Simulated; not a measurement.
# The cost of calculations on Cu4Te2

Cu4Te2 has 6 atoms, and is taken here as neutral and with spin multiplicity 1. A run at the RPA@PBE/def2-TZVP level (280 basis functions) took 31 s, on 4 threads of an Arm Neoverse V2, building on an earlier run. Every run below took under a minute.

Neighbour distances: Cu–Te 2.47 to 2.79 Å, Cu–Cu 2.40 to 2.46 Å. Single points, computed with an electronic-structure code. Settings: no search from other starts. Each one ran with 4 threads of an Arm Neoverse V2.

| Method | Basis | Energy (hartree) | Correlation energy (hartree) | HOMO–LUMO gap (eV) | Dipole (D) | Wall time | Notes |
| --- | --- | --- | --- | --- | --- | --- | --- |
| LDA | def2-TZVP (280 functions) | −7086.64452 | – | 1.07 | – | 4.9 s | core potential; started from an earlier run |
| PBE-D4 | def2-TZVP (280 functions) | −7097.44332 | – | 1.07 | – | 10 s | core potential; started from an earlier run |
| r²SCAN-D4 | def2-TZVP (280 functions) | −7098.56756 | – | 1.27 | – | 22 s | core potential; started from an earlier run |
| HF | STO-3G (126 functions) | −19575.77802 | – | 4.58 | – | 40 s |  |
| CAM-B3LYP-D4 | def2-TZVP (280 functions) | −7098.78033 | – | 4.55 | – | 24 s | core potential; started from an earlier run |
| PBE0-D4 | def2-TZVP (280 functions) | −7097.44312 | – | 2.70 | 3.23 | 26 s | core potential; started from an earlier run; also forces |
| PBE-QIDH | def2-TZVP (280 functions) | −7095.96468 | – | – | – | 35 s | 44 frozen orbitals; core potential; started from an earlier run |
| MP2 | def2-TZVP (280 functions) | −7092.60907 | −2.70032 | – | – | 24 s | 44 frozen orbitals; core potential; started from an earlier run |
| RPA@PBE | def2-TZVP (280 functions) | −7092.98614 | −3.33023 | – | – | 31 s | 44 frozen orbitals; core potential; started from an earlier run |

No ratio to PBE-D4/def2-TZVP is drawn for the higher levels, because of different settings or a start from an earlier run.

The RPA@PBE/def2-TZVP run was launched with `dft run in.yaml --threads 4 --pin off --events-out ev --progress --plain --max-ram 4787MiB`.

Times are wall-clock times, each measured once on a shared host, where other jobs can slow it. The times of the program are those of a development build of December 2026. Results belong to these settings; their convergence is not shown here.
